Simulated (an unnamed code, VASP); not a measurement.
# What r²SCAN cost for Nb5C5

The system is a slab of composition Nb5C5. A relaxation of the atoms at the r²SCAN level (10 atoms, 12×10×1 k mesh) finished in 2.0 min in the unnamed code, on 4 threads of an Intel Xeon 6975P-C (Granite Rapids).

Starting cell: 10 atoms, edges of 3.169, 4.482 and 20.339 Å, angles of 90°. Relaxation of the atoms, computed with the unnamed code. Further output: fields on a grid. Settings: plane waves to 500 eV with PAW (an earlier set); a 12×10×1 k mesh; no spin polarisation. r²SCAN took 2.0 min on 4 threads of an Intel Xeon 6975P-C (Granite Rapids). Result: no gap.

Another structure of this composition, at the start: 10 atoms, edges of 3.171, 4.485 and 20.343 Å, angles of 90°. Relaxation of the atoms, computed with VASP 6.6.1. Settings: plane waves to 520 eV with PAW (C, Nb_sv); a 12×10×1 k mesh; no spin polarisation; PBE. Result: no gap.

The r²SCAN run was launched with `dft run input.yaml --threads 4 --pin off --max-ram 10240MiB --backend cpu --events-out ev --progress --plain --runs-dir out`.

Times are wall-clock times, each measured once on a shared host, where other jobs can slow it. The unnamed code was a development build of December 2026, and later builds may differ in speed. The results hold for the settings shown, and need not be converged.
